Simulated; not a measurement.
# C2H10Ge2: results and run times by method

C2H10Ge2 (SMILES [CH3][GeH2][CH2][GeH3]) has 14 atoms, and is taken here as neutral and with spin multiplicity 1. A run at the CCSD(T)/def2-SVP level (142 basis functions) needed 30 s, on 4 threads of an Arm Neoverse V1. Every run below took under a minute.

Neighbour distances: Ge–C 1.97 Å, Ge–H 1.54 to 1.55 Å, C–H 1.10 Å. Single points, run with an electronic-structure code. Each one ran with 4 threads of an Arm Neoverse V1.

| Method | Basis | Energy (hartree) | Correlation energy (hartree) | Wall time | Notes |
| --- | --- | --- | --- | --- | --- |
| MP2 | def2-TZVPP (298 functions) | −4233.21271 | −0.89306 | 8.7 s | 20 frozen orbitals |
| CCSD(T) | def2-SVP (142 functions) | −4232.54084 | −0.83766 | 30 s | 20 frozen orbitals |

No ratio is drawn from the two times, since the runs differ in settings.

Another geometry was used too. Neighbour distances: Ge–C 1.96 to 1.98 Å, Ge–H 1.49 to 1.51 Å, C–H 1.09 Å. Single point, computed with an electronic-structure code. Settings: def2-SVP (142 functions); no search from other starts. r²SCAN-D4 took 2.0 s on 4 threads of an Arm Neoverse V1. Result: energy −4235.58168 hartree.

The CCSD(T)/def2-SVP run was launched with `dft run input.yaml --threads 4 --pin off --max-ram 7830MiB --events-out events.jsonl --progress --plain --runs-dir runs`.

Each time is the wall time of a single run on a shared host, where other jobs can slow it. The program was a development build of December 2026, and later builds may differ in speed. Unless noted, its times include a search for a lower state from other starts. The results hold for the settings shown, and need not be converged.
